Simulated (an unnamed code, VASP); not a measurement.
# ZrGe3O8 at 5 levels of theory: results, times and hardware

The system is a crystal of composition ZrGe3O8. A run at the HSE06 level (12 atoms, 4×4×4 k mesh) needed 94 s in the unnamed code, on one NVIDIA H100 GPU and 2 threads of an AMD EPYC 7R13 (Zen 3).

Cell: 12 atoms, space group Cmmm, edges of 4.528, 4.528 and 5.971 Å, angles of 90°, 90° and 88.6°, 10.20 Å³ per atom. Single points with forces, stress and bands on a path, computed with the unnamed code. Settings: no spin polarisation. Each one ran with one NVIDIA H100 GPU and 2 threads of an AMD EPYC 7R13 (Zen 3).

| Method | Basis | k mesh | Gap (eV) | Pressure (GPa) | Largest force (eV/Å) | Wall time | Notes |
| --- | --- | --- | --- | --- | --- | --- | --- |
| PBE | PAW, 420 eV | 6×6×4 | 2.01 | 8.5 | 0.295 | 3.3 s |  |
| r²SCAN | PAW, 500 eV | 6×6×4 | 2.66 | 0.0 | 0.003 | 4.3 s | also fields on a grid |
| HSE06 | PAW, 420 eV | 4×4×4 | 3.81 | −1.6 | 0.119 | 94 s |  |
| PBE0 | PAW, 420 eV | 4×4×4 | 4.55 | −1.7 | 0.113 | 92 s |  |

No ratio to PBE is drawn for r²SCAN, HSE06 or PBE0, since the runs differ in settings.

Starting cell: 12 atoms, space group Cmmm, edges of 4.595, 4.595 and 6.032 Å, angles of 90°, 90° and 91.3°, 10.61 Å³ per atom. Relaxations of cell and atoms, run with VASP 6.6.1. Settings: a 6×6×4 k mesh; no spin polarisation.

| Method | Basis | Relaxed volume (Å³/atom) | Gap (eV) | Hardware |
| --- | --- | --- | --- | --- |
| PBEsol | PAW (Ge_d, O, Zr_sv), 600 eV | 10.27 | 1.86 | 1 MPI rank, Intel Xeon |
| r²SCAN | PAW (Ge_d, O, Zr_sv), 660 eV | 10.22 | 2.59 | 1 MPI rank, AMD EPYC (Zen 5) |

Each step of the r²SCAN (VASP) run was launched with `mpirun -np 1 vasp_std > vasp.out`.

Each time is the wall time of a single run on a shared host, where other jobs can slow it. Other jobs may have used the GPU too. The times of the unnamed code are those of a development build of December 2026. Gaps are read on the k mesh, which can miss the band edges. The results hold for the settings shown, and need not be converged.
